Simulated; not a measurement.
# GaGeSiH4 at 3 levels of theory: results, times and hardware

GaGeSiH4 has 7 atoms, and is taken here as neutral and with spin multiplicity 2. A run at the CCSD(T)/def2-SVP level (102 basis functions) needed 20 s, on 2 threads of an Arm Neoverse V2.

Neighbour distances include: Ga–Ge 2.36 Å, Ge–Si 2.50 Å, Ga–Si 2.86 Å, Ga–H 1.58 Å. Single points, run with an electronic-structure code. Settings: unrestricted. Hardware for each run: 2 threads of an Arm Neoverse V2.

| Method | Basis | Energy (hartree) | Correlation energy (hartree) | Dipole (D) | Wall time | Notes |
| --- | --- | --- | --- | --- | --- | --- |
| PBE0 | def2-TZVPD (187 functions) | −4293.09227 | – | 1.49 | 9.3 s | also forces |
| MP2 | def2-TZVPP (194 functions) | −4290.43148 | −0.58191 | – | 6.0 s | 23 frozen orbitals |
| CCSD(T) | def2-SVP (102 functions) | −4289.79479 | −0.56330 | – | 20 s | 23 frozen orbitals |

No ratio to PBE0/def2-TZVPD is drawn for MP2/def2-TZVPP or CCSD(T)/def2-SVP, since the runs differ in settings.

The CCSD(T)/def2-SVP run was launched with `dft run input.yaml --threads 2 --pin off --max-ram 4350MiB --events-out events.jsonl --progress --plain --runs-dir runs`.

Times are wall-clock times, each measured once on a host shared with other jobs, which makes it rough. The program was a development build of December 2026, and later builds may differ in speed. Unless noted, its times include a search for a lower state from other starts. Results belong to these settings; their convergence is not shown here.
